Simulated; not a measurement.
# What PBEsol and r²SCAN cost for BeNi2C2

The system is a crystal of composition BeNi2C2. A relaxation of cell and atoms at the r²SCAN level (5 atoms, 8×8×8 k mesh) finished in 2.3 min, on 1 thread of an Arm Neoverse V1.

Starting cell: 5 atoms, space group I4/mmm, edges of 4.693 Å, angles of 138.4°, 138.4° and 60.2°, 9.00 Å³ per atom. Relaxation of cell and atoms, computed with an electronic-structure code. Settings: plane waves to 500 eV with PAW; an 8×8×8 k mesh; no spin polarisation. r²SCAN took 2.3 min on 1 thread of an Arm Neoverse V1. Result: relaxed volume 8.26 Å³/atom, no gap.

Starting cell: 5 atoms, space group I4/mmm, edges of 4.667 Å, angles of 138.4°, 138.4° and 60.2°, 8.85 Å³ per atom. Relaxation of cell and atoms, run with an electronic-structure code. Settings: plane waves to 420 eV with PAW; an 8×8×8 k mesh; no spin polarisation. PBEsol took 50 s on 1 thread of an Arm Neoverse V2. Result: relaxed volume 8.17 Å³/atom, no gap.

The r²SCAN run was launched with `dft run input.yaml --threads 1 --pin off --max-ram 2560MiB --backend cpu --events-out ev --progress --plain --runs-dir out`.

Times are wall-clock times, each measured once on a shared host, where other jobs can slow it. The program was a development build of December 2026, and later builds may differ in speed. Results belong to these settings; their convergence is not shown here.
